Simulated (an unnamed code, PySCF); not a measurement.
The cost of calculations on C3H5F

C3H5F (SMILES FC1CC1) has 9 atoms, and is taken here as neutral and with spin multiplicity 1.

Neighbour distances: C–F 1.37 Å, C–C 1.48 to 1.51 Å, C–H 1.08 Å. Single points, computed with the unnamed code. Settings: cc-pVDZ (81 functions). Each one ran with 1 thread of an Arm Neoverse V2.

Method   Energy (hartree)  Correlation energy (hartree)  HOMO–LUMO gap (eV)  Wall time  Notes
PBE      −216.87579        –                             7.49                4.8 s
SVWN5    −215.39077        –                             7.50                2.9 s
r²SCAN   −217.02011        –                             8.44                9.6 s
HF       −215.91975        –                             16.68               1.8 s
B3LYP    −217.13255        –                             9.41                5.4 s
PBE0     −216.89963        –                             10.01               5.1 s
ωB97M-V  −217.04422        –                             14.10               45 s
B2PLYP   −216.92082        –                             –                   6.9 s      4 frozen orbitals
MP2      −216.51730        −0.59755                      –                   2.0 s      4 frozen orbitals
RPA@PBE  −216.83293        −0.94144                      –                   8.1 s      4 frozen orbitals
CCSD(T)  −216.57106        −0.65131                      –                   16 s       4 frozen orbitals

On like hardware and at like settings, ωB97M-V took about 9.4 times as long as PBE, B2PLYP about 1.4 times and MP2 about 0.43 times. A ratio under one can come from fewer iterations or a quieter host. No ratio to PBE is drawn for RPA@PBE or CCSD(T), since the runs differ in settings. MP2 gives 92 % of the correlation energy of CCSD(T).

Another geometry was used too. Neighbour distances: C–F 1.36 Å, C–C 1.49 to 1.51 Å, C–H 1.09 to 1.10 Å. NMR calculations, computed with PySCF 2.14.0 (with in-house routines). Settings: pcSseg-2 (214 functions); density fitting. Each run used 1 thread of an Arm Neoverse V2.

Method  Mean C shielding (ppm)  Mean H shielding (ppm)  HOMO–LUMO gap (eV)
PBE     149.9                   29.83                   6.82
PBE0    156.2                   29.91                   9.00

The CCSD(T)/cc-pVDZ run was launched with:
    dft run in.yaml --threads 1 --pin off --max-ram 2610MiB --events-out events.jsonl --progress --plain --runs-dir runs

Each time is the wall time of a single run on a shared host, where other jobs can slow it. The times of the unnamed code are those of a development build of December 2026. Unless noted, its times include a search for a lower state from other starts. The results hold for the settings shown, and need not be converged.
